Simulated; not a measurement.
# Timings for C2H6BrGaS: r²SCAN and PBE0

C2H6BrGaS (SMILES [CH3][Ga]([Br])[CH2]S) has 11 atoms, and is taken here as neutral and with spin multiplicity 3, which need not be its ground state. A run at the PBE0/def2-SVPD level (194 basis functions) needed 26 s, on 2 threads of an Intel Xeon 6975P-C (Granite Rapids). Every run below took under a minute.

Neighbour distances include: Ga–Br 2.32 Å, Ga–C 1.95 to 1.97 Å, C–S 1.83 Å, S–H 1.35 Å. Single point, computed with an electronic-structure code. Settings: def2-SVPD (194 functions); unrestricted. PBE0 took 26 s on 2 threads of an Intel Xeon 6975P-C (Granite Rapids). Result: energy −4975.41523 hartree.

Another geometry was used too. Neighbour distances include: Ga–Br 2.31 Å, Ga–C 2.04 to 2.07 Å, C–S 1.83 Å, S–H 1.34 Å. Single point, computed with an electronic-structure code. Settings: def2-SVP (140 functions); unrestricted; no search from other starts. r²SCAN-D4 took 3.9 s on 2 threads of an Intel Xeon 6975P-C (Granite Rapids). Result: energy −4976.11020 hartree.

The PBE0/def2-SVPD run was launched with `dft run input.yaml --threads 2 --pin off --max-ram 5220MiB --events-out events.jsonl --progress --plain --runs-dir runs`.

Each time is the wall time of a single run on a host shared with other jobs, which makes it rough. The times of the program are those of a development build of December 2026. Unless noted, its times include a search for a lower state from other starts. The results hold for the settings shown, and need not be converged.
